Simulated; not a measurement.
# What PBE and CCSD(T) cost for LiNH

LiNH has 3 atoms, and is taken here as neutral and with spin multiplicity 2. A run at the CCSD(T)/def2-QZVPP level (122 basis functions) finished in 7.5 s, on 4 threads of an Arm Neoverse V1. Every run below took under a minute.

Neighbour distances: Li–N 1.69 Å, N–H 1.01 Å. The geometry need not be a minimum. Single points, computed with an electronic-structure code.

| Method | Basis | Energy (hartree) | Correlation energy (hartree) | Wall time | Hardware | Notes |
| --- | --- | --- | --- | --- | --- | --- |
| PBE | 6-31G (20 functions) | −62.68650 | – | 1.5 s | 1 thread, Arm Neoverse V2 | unrestricted |
| revPBE | 6-31G (20 functions) | −62.76261 | – | 1.4 s | 1 thread, Arm Neoverse V2 | unrestricted |
| r²SCAN | 6-31G (20 functions) | −62.74290 | – | 1.4 s | 1 thread, Arm Neoverse V2 | unrestricted |
| HF | 6-31G (20 functions) | −62.40727 | – | 0.15 s | 1 thread, Arm Neoverse V2 | unrestricted |
| B3LYP | 6-31G (20 functions) | −62.79005 | – | 0.54 s | 1 thread, Arm Neoverse V2 | unrestricted |
| PBE0 | 6-31G (20 functions) | −62.69340 | – | 0.42 s | 1 thread, Arm Neoverse V2 | unrestricted |
| ωB97M-V | 6-31G (20 functions) | −62.75000 | – | 2.1 s | 1 thread, Arm Neoverse V2 | unrestricted |
| B2PLYP | 6-31G (20 functions) | −62.69121 | – | 0.87 s | 1 thread, Arm Neoverse V2 | 2 frozen orbitals; unrestricted |
| MP2 | 6-31G (20 functions) | −62.49950 | −0.09223 | 0.30 s | 1 thread, Arm Neoverse V1 | 1 frozen orbital; unrestricted; also forces |
| RPA@PBE | 6-31G (20 functions) | −62.56379 | −0.16534 | 1.9 s | 1 thread, Arm Neoverse V2 | 2 frozen orbitals; unrestricted |
| MRCISD+Q(3,3) | 6-31G (20 functions) | −62.51258 | – | 0.36 s | 1 thread, Arm Neoverse V2 | frozen core; restricted open-shell |
| CCSD(T) | 6-31G (20 functions) | −62.51261 | −0.10534 | 0.57 s | 1 thread, Arm Neoverse V2 | 2 frozen orbitals; unrestricted |
| CCSD(T) | def2-QZVPP (122 functions) | −62.68009 | −0.22486 | 7.5 s | 4 threads, Arm Neoverse V1 | 2 frozen orbitals; unrestricted |
| CCSDT | 6-31G (20 functions) | −62.51291 | −0.10566 | 1.3 s | 1 thread, Arm Neoverse V1 | 2 frozen orbitals; unrestricted; density fitting |
| CCSDT(Q) | 6-31G (20 functions) | −62.51326 | −0.10599 | 2.1 s | 1 thread, Arm Neoverse V2 | 2 frozen orbitals; unrestricted |
| CCSDTQ | 6-31G (20 functions) | −62.51322 | −0.10595 | 14 s | 1 thread, Arm Neoverse V2 | 2 frozen orbitals; unrestricted |
| full CI | 6-31G (20 functions) | −62.51321 | – | 5.5 s | 1 thread, Arm Neoverse V2 | 2 frozen orbitals; restricted open-shell |

No ratio to PBE/6-31G is drawn for the higher levels, because of different hardware or settings or searches for a lower state. CCSDTQ/6-31G lies 0.61 millihartree below CCSD(T)/6-31G.

The CCSD(T)/def2-QZVPP run was launched with `dft run in.yaml --threads 4 --pin off --events-out ev --progress --plain --max-ram 9574MiB`.

Times are wall-clock times, each measured once on a host shared with other jobs, which makes it rough. The program was a development build of December 2026, and later builds may differ in speed. Unless noted, its times include a search for a lower state from other starts. Results belong to these settings; their convergence is not shown here.
